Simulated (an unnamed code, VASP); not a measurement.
# What PBE and r²SCAN cost for Cu3Sn

The system is a crystal of composition Cu3Sn. A run at the r²SCAN level (4 atoms, 6×6×6 k mesh) took 5.8 min in VASP, with 1 MPI rank on an Intel Xeon Platinum 8488C (Sapphire Rapids).

Starting cell: 4 atoms, space group Pm-3m, edges of 3.882 Å, angles of 90°, 14.62 Å³ per atom. Relaxation of cell and atoms, run with the unnamed code. Settings: plane waves to 420 eV with PAW; a 12×12×12 k mesh; no spin polarisation; PBE. Result: relaxed volume 14.64 Å³/atom, no gap.

Another cell: 4 atoms, space group Pm-3m, edges of 3.935 Å, angles of 90°, 15.23 Å³ per atom. Single point with populations and fields on a grid, run with VASP 6.6.1. Settings: plane waves to 520 eV with PAW (Cu, Sn_d); a 6×6×6 k mesh; spin-polarised. r²SCAN took 5.8 min with 1 MPI rank on an Intel Xeon Platinum 8488C (Sapphire Rapids). Result: no gap, pressure −7.6 GPa.

The time of r²SCAN includes a first step with PBE, which took 71 s.

Each step of the r²SCAN run was launched with `mpirun -np 1 vasp_std > vasp.out`.

Times are wall-clock times, each measured once on a shared host, where other jobs can slow it. The unnamed code was a development build of December 2026. Results belong to these settings; their convergence is not shown here.
